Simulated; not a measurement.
# CH6SeSi: results and run times by method

CH6SeSi has 9 atoms, and is taken here as neutral and with spin multiplicity 1. A run at the r²SCAN-D4/def2-SVP level (94 basis functions) needed 0.52 s, on 2 threads of an AMD EPYC 9R45 (Zen 5). Every run below took under ten seconds.

Neighbour distances include: Si–Se 2.55 Å, C–Se 1.97 Å, Si–C 1.92 Å, Se–H 1.46 Å. No bond of normal length joins CH4SeSi, H and H, which come within 0.79 Å. Single points, run with an electronic-structure code. Each one ran with 2 threads of an AMD EPYC 9R45 (Zen 5).

| Method | Basis | Energy (hartree) | Wall time | Notes |
| --- | --- | --- | --- | --- |
| r²SCAN-D4 | def2-SVP (94 functions) | −2732.17485 | 0.52 s | no search from other starts |
| HF | STO-3G (38 functions) | −2699.91879 | 0.80 s |  |

No cost ratio is given, since the runs differ in settings.

The r²SCAN-D4/def2-SVP run was launched with `dft run input.yaml --threads 2 --pin off --max-ram 4350MiB --events-out events.jsonl --progress --plain --runs-dir runs`.

Times are wall-clock times, each measured once on a host shared with other jobs, which makes it rough. The times of the program are those of a development build of December 2026. Unless noted, its times include a search for a lower state from other starts. Results belong to these settings; their convergence is not shown here.
